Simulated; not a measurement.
What PBE and HSE06 cost for BaSn3

The system is a crystal of composition BaSn3. A run at the HSE06 level (4 atoms, 4×4×4 k mesh) finished in 43 s, on 2 threads of an Arm Neoverse V1. Every run below took under a minute.

Cell: 4 atoms, space group Pm-3m, edges of 4.984 Å, angles of 90°, 30.95 Å³ per atom. Single points with forces and stress, run with an electronic-structure code. Settings: no spin polarisation. Hardware for each run: 2 threads of an Arm Neoverse V1.

Method  Basis        k mesh  Gap (eV)  Pressure (GPa)  Wall time  Notes
PBE     PAW, 420 eV  8×8×8   none      0.0             4.6 s
r²SCAN  PAW, 500 eV  8×8×8   none      −0.4            14 s       also populations and fields on a grid
HSE06   PAW, 420 eV  4×4×4   none      −1.7            43 s       also populations and fields on a grid

No ratio to PBE is drawn for r²SCAN or HSE06, since the runs differ in settings.

The HSE06 run was launched with:
    dft run input.yaml --threads 2 --pin off --max-ram 2662MiB --backend cpu --events-out ev --progress --plain --runs-dir out

Times are wall-clock times, each measured once on a shared host, where other jobs can slow it. The program was a development build of December 2026, and later builds may differ in speed. The results hold for the settings shown, and need not be converged.
